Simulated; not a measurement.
# What PBE and G₀W₀@PBE cost for CaCdS2

The system is a crystal of composition CaCdS2. A run at the G₀W₀@PBE level (4 atoms, 4×4×4 k mesh) needed 3.1 min, on 2 threads of an Intel Xeon Platinum 8488C (Sapphire Rapids).

Cell: 4 atoms, space group P4/mmm, edges of 3.945, 3.945 and 5.586 Å, angles of 90°, 21.73 Å³ per atom. Single points, run with an electronic-structure code. Settings: no spin polarisation. Hardware for each run: 2 threads of an Intel Xeon Platinum 8488C (Sapphire Rapids).

| Method | Basis | k mesh | Gap (eV) | Pressure (GPa) | Wall time | Notes |
| --- | --- | --- | --- | --- | --- | --- |
| PBE | PAW, 420 eV | 6×6×6 | 0.18 | 1.1 | 5.9 s | also forces, stress and bands on a path |
| r²SCAN | PAW, 500 eV | 6×6×6 | 0.66 | 0.0 | 11 s | also forces, stress, bands on a path and fields on a grid |
| HSE06 | PAW, 420 eV | 4×4×4 | 1.10 | 0.0 | 93 s | also forces, stress and bands on a path |
| PBE0 | PAW, 420 eV | 4×4×4 | 1.76 | −0.1 | 92 s | also forces, stress and bands on a path |
| G₀W₀@PBE | PAW, 420 eV | 4×4×4 | 0.78 | – | 3.1 min | 259 empty bands; screening to 120 eV; contour deformation |

No ratio to PBE is drawn for the higher levels, since the runs differ in settings. The 0.78 eV of G₀W₀@PBE is a quasiparticle gap; its starting point has 0.17 eV.

Starting cell: 4 atoms, space group P4/mmm, edges of 3.966, 3.966 and 5.616 Å, angles of 90°, 22.09 Å³ per atom. Relaxation of cell and atoms, computed with an electronic-structure code. Settings: plane waves to 500 eV with PAW; a 6×6×4 k mesh; no spin polarisation. r²SCAN took 22 s on 2 threads of an Intel Xeon Platinum 8488C (Sapphire Rapids). Result: relaxed volume 21.73 Å³/atom, gap 0.66 eV.

The G₀W₀@PBE run was launched with `dft run input.yaml --threads 2 --pin off --max-ram 2211MiB --backend cpu --events-out ev --progress --plain --runs-dir out`.

Each time is the wall time of a single run on a host shared with other jobs, which makes it rough. The program was a development build of December 2026, and later builds may differ in speed. Gaps are read on the k mesh, which can miss the band edges. Results belong to these settings; their convergence is not shown here.
